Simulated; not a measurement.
Al2H5S: results and run times by method

Al2H5S (SMILES [AlH2][SH+][AlH2]) has 8 atoms, and is taken here with a charge of +1 and with spin multiplicity 1. A run at the CCSD(T)/def2-TZVPP level (196 basis functions) took 13 s, on 2 threads of an Intel Xeon 6975P-C (Granite Rapids).

Neighbour distances: Al–S 2.32 Å, S–H 1.35 Å, Al–H 1.56 Å. Single points, computed with an electronic-structure code. Settings: def2-TZVPP (196 functions). Each run used 2 threads of an Intel Xeon 6975P-C (Granite Rapids).

Method     Energy (hartree)  Correlation energy (hartree)  HOMO–LUMO gap (eV)  Wall time  Notes
PBE-D4     −885.39161        –                             –                   1.1 s
r²SCAN-D4  −885.76117        –                             –                   1.9 s
B3LYP-D4   −885.92663        –                             –                   1.6 s
PBE0-D4    −885.47620        –                             7.25                1.6 s
ωB97M-V    −885.77671        –                             –                   4.1 s
CCSD(T)    −884.49729        −0.39235                      –                   13 s       15 frozen orbitals

On like hardware and at like settings, r²SCAN-D4 took about 1.7 times as long as PBE-D4, ωB97M-V about 3.7 times and CCSD(T) about 11 times.

The CCSD(T) run was launched with:
    dft run in.yaml --threads 2 --pin off --events-out ev --progress --plain --max-ram 4352MiB

Each time is the wall time of a single run on a host shared with other jobs, which makes it rough. The program was a development build of December 2026, and later builds may differ in speed. Unless noted, its times include a search for a lower state from other starts. Results belong to these settings; their convergence is not shown here.
